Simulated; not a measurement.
# What PBEsol and HSE06 cost for K8Nb7GaO24

The system is a supercell of composition K8Nb7GaO24. A run at the HSE06 level (40 atoms, 1×1×1 shifted k mesh) needed 13 s, on one NVIDIA GB200 GPU and 8 threads of an Arm Neoverse V2. Every run below took under five minutes.

Cell: 40 atoms, edges of 7.973 Å, angles of 90°, 12.67 Å³ per atom. Single point with forces, populations and analysis of states, run with an electronic-structure code. Settings: plane waves to 420 eV with PAW; a 1×1×1 shifted k mesh; spin-polarised; symmetry off. HSE06 took 13 s on one NVIDIA GB200 GPU and 8 threads of an Arm Neoverse V2. Result: gap 2.27 eV, largest force 1.007 eV/Å, net moment 2.00 μB.

The forces show that the atoms are well away from equilibrium.

Starting cell: 40 atoms, edges of 7.973 Å, angles of 90°, 12.67 Å³ per atom. Its atoms' positions may differ from those above. Relaxation of the atoms, computed with an electronic-structure code. Further output: populations. Settings: plane waves to 420 eV with PAW; a 1×1×1 shifted k mesh; spin-polarised; symmetry off. PBEsol took 89 s on 7 threads of an Arm Neoverse V2. Result: no gap, net moment 2.00 μB.

The HSE06 run was launched with `dft run in.yaml --threads 8 --pin off --max-ram 118750MiB --runs-dir r --events-out ev --progress --plain --backend cuda --devices 0, --max-vram 170GiB`.

Times are wall-clock times, each measured once on a shared host, where other jobs can slow it. Other jobs may have used the GPU too. The times of the program are those of a development build of December 2026. With spin, its times can include a search for a lower state. Gaps lie between the cell's highest filled and lowest empty level on the k mesh. The 1×1×1 mesh is coarse, and a denser one would cost more. Results belong to these settings; their convergence is not shown here.
